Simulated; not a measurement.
# MgAg2SnTe4 at 2 levels of theory: results, times and hardware

The system is a crystal of composition MgAg2SnTe4. A relaxation of cell and atoms at the r²SCAN+rVV10 level (8 atoms, 6×6×6 k mesh) took 5.8 min, on 4 threads of an Intel Xeon at 2.5 GHz (Skylake/Cascade Lake). Every run below took under ten minutes.

Starting cell: 8 atoms, space group I-4, edges of 7.811 Å, angles of 131.6°, 131.6° and 70.9°, 32.63 Å³ per atom. Relaxation of cell and atoms, computed with an electronic-structure code. Settings: plane waves to 500 eV with PAW; a 6×6×6 k mesh; no spin polarisation. r²SCAN+rVV10 took 5.8 min on 4 threads of an Intel Xeon at 2.5 GHz (Skylake/Cascade Lake). Result: relaxed volume 33.03 Å³/atom, gap 0.65 eV.

Starting cell: 8 atoms, space group P1, edges of 7.649, 7.630 and 7.673 Å, angles of 131.5°, 130.8° and 71.4°, 31.14 Å³ per atom. Relaxation of cell and atoms, computed with an electronic-structure code. Settings: plane waves to 420 eV with PAW; a 4×4×4 k mesh; no spin polarisation. PBEsol took 3.4 min on 4 threads of an Intel Xeon at 2.5 GHz (Skylake/Cascade Lake). Result: relaxed volume 32.65 Å³/atom, gap 0.20 eV.

The r²SCAN+rVV10 run was launched with `dft run input.yaml --threads 4 --pin off --max-ram 4608MiB --backend cpu --events-out ev --progress --plain --runs-dir out`.

Times are wall-clock times, each measured once on a host shared with other jobs, which makes it rough. The times of the program are those of a development build of December 2026. Gaps are read on the k mesh, which can miss the band edges. The results hold for the settings shown, and need not be converged.
